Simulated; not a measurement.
# CH3F2Sn: results and run times by method

CH3F2Sn (SMILES [CH3][Sn]([F])[F]) has 7 atoms, and is taken here as neutral and with spin multiplicity 2. A run at the CCSD(T)/def2-TZVPP level (185 basis functions) took 3.6 min, on 4 threads of an Arm Neoverse V2. Every run below took under five minutes.

Neighbour distances: Sn–F 1.93 Å, Sn–C 2.18 Å, C–H 1.09 Å. Single points, run with an electronic-structure code. Settings: unrestricted; core potential. Each one ran with 4 threads of an Arm Neoverse V2.

| Method | Basis | Energy (hartree) | Correlation energy (hartree) | Dipole (D) | Wall time | Notes |
| --- | --- | --- | --- | --- | --- | --- |
| LDA | def2-TZVPP (185 functions) | −452.06431 | – | – | 0.90 s |  |
| revPBE-D4 | def2-TZVPP (185 functions) | −454.03565 | – | – | 1.6 s |  |
| B97M-V | def2-TZVPP (185 functions) | −453.98240 | – | – | 7.0 s |  |
| r²SCAN-D4 | def2-TZVPP (185 functions) | −454.03363 | – | 4.03 | 4.5 s | also forces |
| HSE06-D4 | def2-TZVPP (185 functions) | −453.80930 | – | – | 2.6 s |  |
| PBE0-D4 | def2-TZVPP (185 functions) | −453.82153 | – | – | 2.2 s |  |
| ωB97X-V | def2-TZVPP (185 functions) | −453.95245 | – | – | 6.5 s |  |
| PBE-QIDH | def2-TZVPP (185 functions) | −453.58996 | – | – | 3.6 s | 7 frozen orbitals |
| MP2 | def2-QZVPP (343 functions) | −453.27303 | −1.25651 | – | 11 s | 7 frozen orbitals |
| RPA@PBE | def2-TZVPP (185 functions) | −453.41348 | −1.48104 | – | 4.6 s | 7 frozen orbitals |
| CCSD(T) | def2-TZVPP (185 functions) | −453.02154 | −1.02019 | – | 3.6 min | 7 frozen orbitals |

No ratio to LDA/def2-TZVPP is drawn for the higher levels, because of different settings or searches for a lower state.

The CCSD(T)/def2-TZVPP run was launched with `dft run in.yaml --threads 4 --pin off --events-out ev --progress --plain --max-ram 10444MiB`.

Each time is the wall time of a single run on a shared host, where other jobs can slow it. The program was a development build of December 2026, and later builds may differ in speed. Unless noted, its times include a search for a lower state from other starts. The results hold for the settings shown, and need not be converged.
